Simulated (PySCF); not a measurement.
# Timings for C5H7FO: KT3 and PBE0

C5H7FO (SMILES CC(F)=C(C)C=O) has 14 atoms, and is taken here as neutral and with spin multiplicity 1. An NMR calculation at the PBE0/pcSseg-1 level (154 basis functions) took 23 s in PySCF, on 1 thread of an Intel Xeon Platinum 8259CL (Cascade Lake).

Neighbour distances: C–F 1.35 Å, C–O 1.21 Å, C–C 1.34 to 1.50 Å, C–H 1.08 to 1.10 Å. NMR calculation with field gradients, run with PySCF 2.14.0 (with in-house routines). Settings: pcSseg-1 (154 functions); density fitting. PBE0 took 23 s on 1 thread of an Intel Xeon Platinum 8259CL (Cascade Lake). Result: mean C shielding 82.0 ppm, mean H shielding 28.50 ppm, HOMO–LUMO gap 5.84 eV.

Another geometry was used too. Neighbour distances: C–F 1.33 Å, C–O 1.21 Å, C–C 1.35 to 1.51 Å, C–H 1.09 to 1.11 Å. NMR calculation, run with PySCF 2.14.0 (with in-house routines). Settings: pcSseg-1 (154 functions); density fitting; continuum solvent, cyclohexane. KT3 took 23 s on 1 thread of an Intel Xeon Platinum 8259CL (Cascade Lake). Result: mean C shielding 84.7 ppm, mean H shielding 28.30 ppm, HOMO–LUMO gap 3.56 eV.

Times are wall-clock times, each measured once on a shared host, where other jobs can slow it. Results belong to these settings; their convergence is not shown here.
